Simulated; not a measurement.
# How long does RPA@PBE take for V2O2?

V2O2 has 4 atoms, and is taken here as neutral and with spin multiplicity 3, which need not be its ground state. A run at the RPA@PBE/def2-TZVP level (152 basis functions) took 11 s, on 4 threads of an Arm Neoverse V2, building on an earlier run.

Neighbour distances: V–V 2.07 Å, V–O 1.81 to 1.82 Å. Single points, run with an electronic-structure code. Settings: unrestricted; no search from other starts. Each one ran with 4 threads of an Arm Neoverse V2.

| Method | Basis | Energy (hartree) | Correlation energy (hartree) | Wall time | Notes |
| --- | --- | --- | --- | --- | --- |
| PBE-D4 | def2-TZVP (152 functions) | −2037.99153 | – | 8.0 s | started from an earlier run |
| revPBE-D4 | def2-TZVP (152 functions) | −2038.34716 | – | 7.0 s | started from an earlier run |
| B97M-V | def2-TZVP (152 functions) | −2038.02928 | – | 34 s | started from an earlier run |
| r²SCAN-D4 | def2-TZVP (152 functions) | −2038.43703 | – | 18 s | started from an earlier run |
| HF | STO-3G (46 functions) | −2013.92412 | – | 0.65 s |  |
| PBE0-D4 | def2-TZVP (152 functions) | −2037.95131 | – | 11 s | started from an earlier run |
| ωB97M-V | def2-TZVP (152 functions) | −2038.34679 | – | 51 s | started from an earlier run |
| ωB97X-V | def2-TZVP (152 functions) | −2038.18780 | – | 42 s | started from an earlier run |
| MP2 | def2-TZVP (152 functions) | −2036.72866 | −1.19305 | 6.0 s | 12 frozen orbitals; started from an earlier run |
| RPA@PBE | def2-TZVP (152 functions) | −2037.30183 | −2.11889 | 11 s | 12 frozen orbitals; started from an earlier run |

No ratio to PBE-D4/def2-TZVP is drawn for the higher levels, because of a start from an earlier run. ⟨S²⟩ of the unrestricted determinant reaches 3.82, against 2.00 for a pure spin state.

The RPA@PBE/def2-TZVP run was launched with `dft run in.yaml --threads 4 --pin off --events-out ev --progress --plain --max-ram 3916MiB`.

Each time is the wall time of a single run on a host shared with other jobs, which makes it rough. The times of the program are those of a development build of December 2026. Results belong to these settings; their convergence is not shown here.
